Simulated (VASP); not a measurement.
# How long does HSE06 take for Be16Se5S11?

The system is a periodic cell of composition Be16Se5S11. A run at the HSE06 level (64 atoms, 1×1×1 k mesh) finished in 28 min in VASP, with 1 MPI rank on an Intel Xeon (Emerald Rapids).

Cell: 64 atoms, space group P1, edges of 9.857 Å, angles of 90°, 14.97 Å³ per atom. Single points with forces and stress, computed with VASP 6.6.1. Settings: plane waves to 520 eV with PAW (Be, S, Se); no spin polarisation.
- PBEsol (1×1×1 shifted mesh; symmetry off): 10 min with 1 MPI rank on an Intel Xeon Platinum 8481C (Sapphire Rapids); gap 3.34 eV, pressure 0.2 GPa, largest force 0.059 eV/Å
- HSE06 (1×1×1 mesh; PRECFOCK = Fast): 28 min with 1 MPI rank on an Intel Xeon (Emerald Rapids); gap 3.63 eV, pressure 1.3 GPa, largest force 0.077 eV/Å

No ratio is drawn from the two times, since the runs differ in hardware and settings. The time of HSE06 includes a first step with PBE, which took 5.3 min.

Each step of the HSE06 run was launched with `mpirun -np 1 vasp_gam > vasp.out`.

Times are wall-clock times, each measured once on a shared host, where other jobs can slow it. Gaps are read on the k mesh, which can miss the band edges. The results hold for the settings shown, and need not be converged.
